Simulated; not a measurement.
# What PBE and CCSDT(Q) cost for BGeO

BGeO has 3 atoms, and is taken here with a charge of +1 and with spin multiplicity 5, which need not be its ground state. A run at the CCSDT(Q)/cc-pVTZ level (103 basis functions) needed 30 s, on one NVIDIA H100 GPU and 2 threads of an AMD EPYC 7R13 (Zen 3).

Neighbour distances: B–Ge 1.97 Å, B–O 1.21 Å. Single points, run with an electronic-structure code.

| Method | Basis | Energy (hartree) | Correlation energy (hartree) | Wall time | Hardware | Notes |
| --- | --- | --- | --- | --- | --- | --- |
| PBE | cc-pVTZ (103 functions) | −2176.18739 | – | 2.7 s | 1 × NVIDIA H100 + 2 threads, AMD EPYC 7R13 (Zen 3) | unrestricted |
| r²SCAN | cc-pVTZ (103 functions) | −2176.56531 | – | 4.3 s | 1 × NVIDIA H100 + 2 threads, AMD EPYC 7R13 (Zen 3) | unrestricted |
| HF | cc-pVTZ (103 functions) | −2174.57173 | – | 3.9 s | 1 thread, AMD EPYC 7R13 (Zen 3) | unrestricted |
| B3LYP | cc-pVTZ (103 functions) | −2176.66450 | – | 10 s | 1 × NVIDIA H100 + 2 threads, AMD EPYC 7R13 (Zen 3) | unrestricted |
| PBE0 | cc-pVTZ (103 functions) | −2176.24714 | – | 6.0 s | 1 × NVIDIA H100 + 2 threads, AMD EPYC 7R13 (Zen 3) | unrestricted |
| ωB97M-V | cc-pVTZ (103 functions) | −2176.47781 | – | 22 s | 1 × NVIDIA H100 + 2 threads, AMD EPYC 7R13 (Zen 3) | unrestricted |
| B2PLYP | cc-pVTZ (103 functions) | −2176.13876 | – | 17 s | 1 × NVIDIA H100 + 2 threads, AMD EPYC 7R13 (Zen 3) | 16 frozen orbitals; unrestricted |
| RPA@PBE | cc-pVTZ (103 functions) | −2175.06226 | −0.53799 | 14 s | 1 × NVIDIA H100 + 2 threads, AMD EPYC 7R13 (Zen 3) | 16 frozen orbitals; unrestricted |
| CCSD(T) | cc-pVTZ (103 functions) | −2174.89857 | −0.32681 | 9.0 s | 1 × NVIDIA H100 + 2 threads, AMD EPYC 7R13 (Zen 3) | 16 frozen orbitals; unrestricted |
| CCSDT | 6-31G (47 functions) | −2174.27432 | −0.16745 | 89 s | 1 thread, Arm Neoverse V1 | 16 frozen orbitals; restricted open-shell; also forces |
| CCSDT(Q) | cc-pVTZ (103 functions) | −2174.90087 | −0.32911 | 30 s | 1 × NVIDIA H100 + 2 threads, AMD EPYC 7R13 (Zen 3) | 16 frozen orbitals; unrestricted |

No ratio to PBE/cc-pVTZ is drawn for the higher levels, because of different hardware or settings or searches for a lower state. CCSDT(Q)/cc-pVTZ lies 2.30 millihartree below CCSD(T)/cc-pVTZ.

The CCSDT(Q)/cc-pVTZ run was launched with `dft run in.yaml --threads 2 --pin off --events-out ev --progress --plain --max-ram 16896MiB --backend cuda --devices 0, --max-vram 18GiB`.

Each time is the wall time of a single run on a shared host, where other jobs can slow it. Other jobs may have used the GPU too. The program was a development build of December 2026, and later builds may differ in speed. Unless noted, its times include a search for a lower state from other starts. Results belong to these settings; their convergence is not shown here.
